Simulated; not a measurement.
# What PBE and RPA@PBE cost for W4Se8

W4Se8 has 12 atoms, and is taken here with a charge of −1 and with spin multiplicity 2. A run at the RPA@PBE/def2-SVP level (384 basis functions) finished in 11 s, on one NVIDIA H100 GPU and 2 threads of an AMD EPYC 7R13 (Zen 3), building on an earlier run. Every run below took under a minute.

Neighbour distances: W–W 2.51 to 3.26 Å, W–Se 2.31 to 2.73 Å. Single points, computed with an electronic-structure code. Settings: unrestricted; no search from other starts; core potential; started from an earlier run. Each one ran with one NVIDIA H100 GPU and 2 threads of an AMD EPYC 7R13 (Zen 3).
- PBE-D4 (def2-SVP, 384 functions): 12 s; energy −19476.56548 hartree
- r²SCAN-D4 (def2-TZVP, 544 functions; density fitting): 17 s; energy −19481.68836 hartree
- PBE0-D4 (def2-SVP, 384 functions): 23 s; energy −19476.88914 hartree
- MP2 (def2-SVP, 384 functions; 72 frozen orbitals): 25 s; energy −19465.78161 hartree, correlation energy −3.41939 hartree
- RPA@PBE (def2-SVP, 384 functions; 72 frozen orbitals): 11 s; energy −19466.70865 hartree, correlation energy −4.63372 hartree

No ratio to PBE-D4/def2-SVP is drawn for the higher levels, because of different settings or a start from an earlier run. ⟨S²⟩ of the unrestricted determinant reaches 3.53, against 0.75 for a pure spin state.

The RPA@PBE/def2-SVP run was launched with `dft run in.yaml --threads 2 --pin off --events-out ev --progress --plain --max-ram 32768MiB --backend cuda --devices 0, --max-vram 18GiB`.

Each time is the wall time of a single run on a shared host, where other jobs can slow it. Other jobs may have used the GPU too. The program was a development build of December 2026, and later builds may differ in speed. The results hold for the settings shown, and need not be converged.
